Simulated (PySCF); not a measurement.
# The cost of calculations on C4H8FPSi

C4H8FPSi (SMILES C[SiH](C)P1C=C1F) has 15 atoms, and is taken here as neutral and with spin multiplicity 1. An NMR calculation at the PBE0/pcSseg-1 level (173 basis functions) finished in 20 s in PySCF, on 1 thread of an Arm Neoverse V2. Every run below took under a minute.

Neighbour distances include: Si–P 2.31 Å, C–P 1.82 to 1.90 Å, Si–C 1.88 Å, C–F 1.31 Å. TDDFT calculation with polarisability, run with PySCF 2.14.0 (with in-house routines). Settings: def2-SVPD (215 functions); density fitting; continuum solvent, chloroform. ωB97X-D (6 singlets) took 41 s on 1 thread of an Arm Neoverse V2. Result: lowest singlet excitation 4.15 eV, HOMO–LUMO gap 9.07 eV.

The geometry is the same as above. NMR calculation, computed with PySCF 2.14.0 (with in-house routines). Settings: pcSseg-1 (173 functions); density fitting; continuum solvent, dimethylsulfoxide. PBE0 took 20 s on 1 thread of an Arm Neoverse V2. Result: mean C shielding 128.1 ppm, mean H shielding 29.77 ppm, HOMO–LUMO gap 5.66 eV.

Times are wall-clock times, each measured once on a host shared with other jobs, which makes it rough. The results hold for the settings shown, and need not be converged.
